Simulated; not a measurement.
# C2H8AlFGe at 2 levels of theory: results, times and hardware

C2H8AlFGe (SMILES [GeH3][CH2][AlH-]1[CH2][F+]1) has 13 atoms, and is taken here as neutral and with spin multiplicity 1. A run at the r²SCAN-D4/def2-SVP level (132 basis functions) took 2.1 s, on 2 threads of an Intel Xeon Platinum 8375C (Ice Lake).

Neighbour distances include: Ge–C 1.97 Å, Al–F 1.88 Å, Al–C 1.98 to 1.99 Å, C–F 1.52 Å. Single points, computed with an electronic-structure code. Hardware for each run: 2 threads of an Intel Xeon Platinum 8375C (Ice Lake).
- r²SCAN-D4 (def2-SVP, 132 functions; no search from other starts): 2.1 s; energy −2499.66648 hartree, HOMO–LUMO gap 6.06 eV
- HF (STO-3G, 50 functions): 0.38 s; energy −2468.29808 hartree

No cost ratio is given, since the runs differ in settings.

The r²SCAN-D4/def2-SVP run was launched with `dft run input.yaml --threads 2 --pin off --max-ram 5220MiB --events-out events.jsonl --progress --plain --runs-dir runs`.

Times are wall-clock times, each measured once on a host shared with other jobs, which makes it rough. The program was a development build of December 2026, and later builds may differ in speed. Unless noted, its times include a search for a lower state from other starts. The results hold for the settings shown, and need not be converged.
